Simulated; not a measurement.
# C2H5AlGa at 2 levels of theory: results, times and hardware

C2H5AlGa (SMILES [AlH2][CH][CH][GaH]) has 9 atoms, and is taken here as neutral and with spin multiplicity 2. A run at the r²SCAN-D4/def2-SVP level (103 basis functions) needed 4.2 s, on 2 threads of an Intel Xeon Platinum 8488C (Sapphire Rapids). Every run below took under ten seconds.

Neighbour distances include: Ga–C 2.21 Å, Al–C 1.99 Å, C–C 1.33 Å, Ga–H 1.91 Å. Single points, run with an electronic-structure code. Settings: unrestricted. Hardware for each run: 2 threads of an Intel Xeon Platinum 8488C (Sapphire Rapids).
- r²SCAN-D4 (def2-SVP, 103 functions; no search from other starts): 4.2 s; energy −2245.91263 hartree
- HF (STO-3G, 42 functions): 7.8 s; energy −2217.59408 hartree

No cost ratio is given, since the runs differ in settings. ⟨S²⟩ of the unrestricted determinant reaches 1.44, against 0.75 for a pure spin state.

The r²SCAN-D4/def2-SVP run was launched with `dft run input.yaml --threads 2 --pin off --max-ram 4350MiB --events-out events.jsonl --progress --plain --runs-dir runs`.

Times are wall-clock times, each measured once on a host shared with other jobs, which makes it rough. The times of the program are those of a development build of December 2026. Unless noted, its times include a search for a lower state from other starts. Results belong to these settings; their convergence is not shown here.
